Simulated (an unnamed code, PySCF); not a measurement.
What r²SCAN and CCSD(T) cost for Si3NH8Br

Si3NH8Br (SMILES [SiH3]N([SiH3])[SiH2]Br) has 13 atoms, and is taken here as neutral and with spin multiplicity 1. A run at the CCSD(T)/def2-SVP level (140 basis functions) needed 63 s in the unnamed code, on 2 threads of an AMD EPYC (Zen 3).

Neighbour distances: Si–Br 2.26 Å, Si–N 1.75 to 1.78 Å, Si–H 1.50 Å. Single points, run with the unnamed code. Each one ran with 2 threads of an AMD EPYC (Zen 3).

Method   Basis                       Energy (hartree)  Correlation energy (hartree)  Wall time  Notes
MP2      def2-TZVPP (317 functions)  −3499.36535       −0.86294                      35 s       25 frozen orbitals
CCSD(T)  def2-SVP (140 functions)    −3498.58789       −0.78257                      63 s       25 frozen orbitals

No ratio is drawn from the two times, since the runs differ in settings.

Another geometry was used too. Neighbour distances: Si–Br 2.20 Å, Si–N 1.72 to 1.75 Å, Si–H 1.45 to 1.46 Å. TDDFT calculation with polarisability and fields on a grid, computed with PySCF 2.14.0 (with in-house routines). Settings: def2-SVPD (197 functions); density fitting; PBE0 (6 singlets and 2 triplets). Result: lowest singlet excitation 6.10 eV, HOMO–LUMO gap 7.40 eV.

Neighbour distances: Si–Br 2.20 Å, Si–N 1.72 to 1.75 Å, Si–H 1.45 to 1.46 Å. Single point, computed with the unnamed code. Settings: def2-SVP (140 functions); no search from other starts. r²SCAN-D4 took 6.6 s on 2 threads of an AMD EPYC (Zen 3). Result: energy −3501.54626 hartree, HOMO–LUMO gap 6.15 eV.

The CCSD(T)/def2-SVP run was launched with:
    dft run input.yaml --threads 2 --pin off --max-ram 5220MiB --events-out events.jsonl --progress --plain --runs-dir runs

Times are wall-clock times, each measured once on a shared host, where other jobs can slow it. The times of the unnamed code are those of a development build of December 2026. Unless noted, its times include a search for a lower state from other starts. Results belong to these settings; their convergence is not shown here.
